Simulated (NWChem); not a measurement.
# What BLYP and r²SCAN cost for Ge2HF3

Ge2HF3 has 6 atoms, and is taken here as neutral and with spin multiplicity 1. A run at the r²SCAN/pcseg-1 level finished in 22 s in NWChem, on 1 thread of an AMD EPYC 9R14 (Zen 4). Every run below took under a minute.

Neighbour distances: Ge–F 1.74 to 1.76 Å, Ge–H 1.61 Å. No bond of normal length joins GeF2 and GeHF, which come within 3.52 Å. Single point, run with NWChem 7.3.0. Settings: pcseg-1. r²SCAN took 22 s on 1 thread of an AMD EPYC 9R14 (Zen 4). Result: energy −4453.51530 hartree.

Another geometry was used too. Neighbour distances: Ge–F 1.74 to 1.76 Å, Ge–H 1.61 Å. No bond of normal length joins GeHF and GeF2, which come within 2.76 Å. Single point, computed with NWChem 7.3.0. Settings: def2-SVPD. BLYP-D3(BJ) took 50 s on 1 thread of an Intel Xeon Platinum 8488C (Sapphire Rapids). Result: energy −4453.60681 hartree.

The r²SCAN/pcseg-1 run was launched with `nwchem struct.nw > struct.out`.

Times are wall-clock times, each measured once on a shared host, where other jobs can slow it. The results hold for the settings shown, and need not be converged.
